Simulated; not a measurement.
# InPH6O3: results and run times by method

InPH6O3 (SMILES [OH][InH2-][PH+](O)O) has 11 atoms, and is taken here as neutral and with spin multiplicity 1. A run at the r²SCAN-D4/def2-SVP level (116 basis functions) finished in 2.7 s, on 2 threads of an Arm Neoverse V1. Every run below took under ten seconds.

Neighbour distances include: In–P 2.69 Å, In–O 2.00 Å, P–O 1.59 to 1.61 Å, In–H 1.68 to 1.69 Å. Single points, computed with an electronic-structure code. Each one ran with 2 threads of an Arm Neoverse V1.

| Method | Basis | Energy (hartree) | HOMO–LUMO gap (eV) | Wall time | Notes |
| --- | --- | --- | --- | --- | --- |
| r²SCAN-D4 | def2-SVP (116 functions) | −760.43084 | 4.76 | 2.7 s | no search from other starts; core potential |
| HF | STO-3G (57 functions) | −6244.78363 | – | 0.56 s |  |

No ratio is drawn from the two times, since the runs differ in settings.

The r²SCAN-D4/def2-SVP run was launched with `dft run input.yaml --threads 2 --pin off --max-ram 5220MiB --events-out events.jsonl --progress --plain --runs-dir runs`.

Each time is the wall time of a single run on a shared host, where other jobs can slow it. The program was a development build of December 2026, and later builds may differ in speed. Unless noted, its times include a search for a lower state from other starts. Results belong to these settings; their convergence is not shown here.
